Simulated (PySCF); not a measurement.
# How long does M06-L take for PrOCl?

PrOCl has 3 atoms, and is taken here as neutral and with spin multiplicity 1. A run at the M06-L level (65 basis functions) finished in 2.1 s in PySCF, on 2 threads of an Arm Neoverse V2, building on an earlier run. Every run below took under ten seconds.

Neighbour distances: Pr–Cl 2.62 Å, Pr–O 1.87 Å. Single points with forces, computed with PySCF 2.14.0. Settings: Pr lcecp-1-SVP with ECP48, O def2-SVP, Cl def2-SVP (65 functions); density fitting; 2 f electrons in the core, outside the multiplicity; started from an earlier run. Hardware for each run: 2 threads of an Arm Neoverse V2.
- M06-L: 2.1 s; energy −568.20095 hartree, HOMO–LUMO gap 3.76 eV, dipole 7.70 D
- HF: 0.90 s; energy −566.69245 hartree, HOMO–LUMO gap 9.74 eV, dipole 8.85 D

No cost ratio is given, because of a start from an earlier run.

The M06-L run was launched with `OMP_NUM_THREADS=2 python run.py`.

Each time is the wall time of a single run on a host shared with other jobs, which makes it rough. The results hold for the settings shown, and need not be converged.
